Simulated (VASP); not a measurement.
# TbHg2 at 2 levels of theory: results, times and hardware

The system is a crystal of composition TbHg2. A run at the r²SCAN-D3(BJ) level (3 atoms, 5×5×6 k mesh) needed 37 min in VASP, with 1 MPI rank on an Intel Xeon (Emerald Rapids).

Cell: 3 atoms, space group P-3m1, edges of 5.376, 5.376 and 3.397 Å, angles of 90°, 90° and 120°, 28.34 Å³ per atom. Single points with forces, stress and populations, run with VASP 6.6.1. Settings: spin-polarised.

| Method | Basis | k mesh | Gap (eV) | Pressure (GPa) | Largest force (eV/Å) | Net moment (μB) | Wall time | Hardware | Notes |
| --- | --- | --- | --- | --- | --- | --- | --- | --- | --- |
| PBE+U | PAW (Hg, Tb), 600 eV | 6×6×8 | none | 0.6 | 0.047 | 6.69 | 60 min | 1 MPI rank, Intel Xeon Platinum 8259CL (Cascade Lake) | U = 6 eV on Tb |
| r²SCAN-D3(BJ) | PAW (Hg, Tb), 800 eV | 5×5×6 | none | −1.5 | 0.005 | 6.55 | 37 min | 1 MPI rank, Intel Xeon (Emerald Rapids) |  |

No cost ratio is given, since the runs differ in hardware and settings. The time of r²SCAN-D3(BJ) includes a first step with PBE, which took 5.2 min.

Each step of the r²SCAN-D3(BJ) run was launched with `mpirun -np 1 vasp_std > vasp.out`.

Each time is the wall time of a single run on a shared host, where other jobs can slow it. Some runs may not have reached the lowest state. Results belong to these settings; their convergence is not shown here.
